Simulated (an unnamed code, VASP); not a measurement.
# YAg4Sb2 at 2 levels of theory: results, times and hardware

The system is a crystal of composition YAg4Sb2. A run at the PBE0 level (7 atoms, 3×3×3 k mesh) needed 13 min in VASP, with 4 MPI ranks on an Intel Xeon Platinum 8488C (Sapphire Rapids).

Starting cell: 7 atoms, space group R-3m, edges of 8.418 Å, angles of 31.9°, 21.14 Å³ per atom. Relaxation of cell and atoms, run with the unnamed code. Settings: plane waves to 420 eV with PAW; a 9×9×9 k mesh; no spin polarisation; PBEsol. Result: relaxed volume 20.77 Å³/atom, no gap.

Another cell: 7 atoms, space group R-3m, edges of 4.691, 4.691 and 8.689 Å, angles of 105.7°, 90° and 120°, 22.48 Å³ per atom. Single point with forces and stress, computed with VASP 6.6.1. Settings: plane waves to 520 eV with PAW (Ag, Sb, Y_sv); a 3×3×3 k mesh; no spin polarisation. PBE0 (PRECFOCK = Fast) took 13 min with 4 MPI ranks on an Intel Xeon Platinum 8488C (Sapphire Rapids). Result: no gap, pressure −1.5 GPa, largest force 1.550 eV/Å.

The forces show that the atoms are well away from equilibrium. The time of PBE0 includes a first step with PBE, which took 15 s.

Each step of the PBE0 run was launched with `mpirun -np 4 vasp_std > vasp.out`.

Each time is the wall time of a single run on a host shared with other jobs, which makes it rough. The unnamed code was a development build of December 2026. The 3×3×3 mesh is coarse, and a denser one would cost more. The results hold for the settings shown, and need not be converged.
